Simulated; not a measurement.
Timings for Al2BH5O: PBE, B3LYP and more

Al2BH5O has 9 atoms, and is taken here as neutral and with spin multiplicity 1. A run at the B3LYP-D4/def2-TZVPP level (216 basis functions) finished in 3.0 s, on 2 threads of an Arm Neoverse V2. Every run below took under a minute.

Neighbour distances: Al–O 1.65 to 1.74 Å, Al–B 2.09 Å, Al–H 1.59 Å, B–H 1.19 to 1.26 Å. Single points, run with an electronic-structure code. Settings: def2-TZVPP (216 functions). Hardware for each run: 2 threads of an Arm Neoverse V2.

Method     Energy (hartree)  HOMO–LUMO gap (eV)  Wall time
PBE-D4     −587.58975        –                   4.3 s
r²SCAN-D4  −587.87503        –                   9.5 s
B3LYP-D4   −588.04849        –                   3.0 s
PBE0-D4    −587.62565        1.36                3.6 s
ωB97M-V    −587.87514        –                   11 s

At the same numerical settings on the same kind of machine, r²SCAN-D4 took about 2.2 times as long as PBE-D4, and ωB97M-V about 2.6 times.

The B3LYP-D4 run was launched with:
    dft run in.yaml --threads 2 --pin off --events-out ev --progress --plain --max-ram 4352MiB

Times are wall-clock times, each measured once on a shared host, where other jobs can slow it. The times of the program are those of a development build of December 2026. Unless noted, its times include a search for a lower state from other starts. Results belong to these settings; their convergence is not shown here.
